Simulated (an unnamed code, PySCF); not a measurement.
# C4H3O2 at 4 levels of theory: results, times and hardware

C4H3O2 (SMILES C=C=CC(=O)[O-]) has 9 atoms, and is taken here with a charge of −1 and with spin multiplicity 1. A run at the CCSD(T)/def2-SVPD level (150 basis functions) took 12 s in the unnamed code, on 4 threads of an Intel Xeon Platinum 8375C (Ice Lake).

Neighbour distances: C–O 1.25 Å, C–C 1.31 to 1.57 Å, C–H 1.10 Å. Single points, computed with the unnamed code. Each one ran with 4 threads of an Intel Xeon Platinum 8375C (Ice Lake).
- MP2 (def2-TZVPPD, 279 functions; 6 frozen orbitals): 4.5 s; energy −304.14155 hartree, correlation energy −1.10078 hartree
- CCSD(T) (def2-SVPD, 150 functions; 6 frozen orbitals): 12 s; energy −303.69412 hartree, correlation energy −0.99168 hartree

No cost ratio is given, since the runs differ in settings.

Another geometry was used too. Neighbour distances: C–O 1.23 Å, C–C 1.28 to 1.60 Å, C–H 1.08 Å. TDDFT calculation with polarisability and fields on a grid, computed with PySCF 2.14.0 (with in-house routines). Settings: def2-SVPD (150 functions); density fitting; PBE0 (6 singlets and 2 triplets) on 1 thread of an Arm Neoverse V1. Result: lowest singlet excitation 4.78 eV, HOMO–LUMO gap 6.05 eV.

Neighbour distances: C–O 1.23 Å, C–C 1.28 to 1.60 Å, C–H 1.08 Å. Single point, computed with the unnamed code. Settings: def2-SVPD (150 functions); no search from other starts. r²SCAN-D4 took 0.87 s on 4 threads of an Intel Xeon Platinum 8375C (Ice Lake). Result: energy −304.30492 hartree.

The CCSD(T)/def2-SVPD run was launched with `dft run input.yaml --threads 4 --pin off --max-ram 7830MiB --events-out events.jsonl --progress --plain --runs-dir runs`.

Each time is the wall time of a single run on a shared host, where other jobs can slow it. The times of the unnamed code are those of a development build of December 2026. Unless noted, its times include a search for a lower state from other starts. Results belong to these settings; their convergence is not shown here.
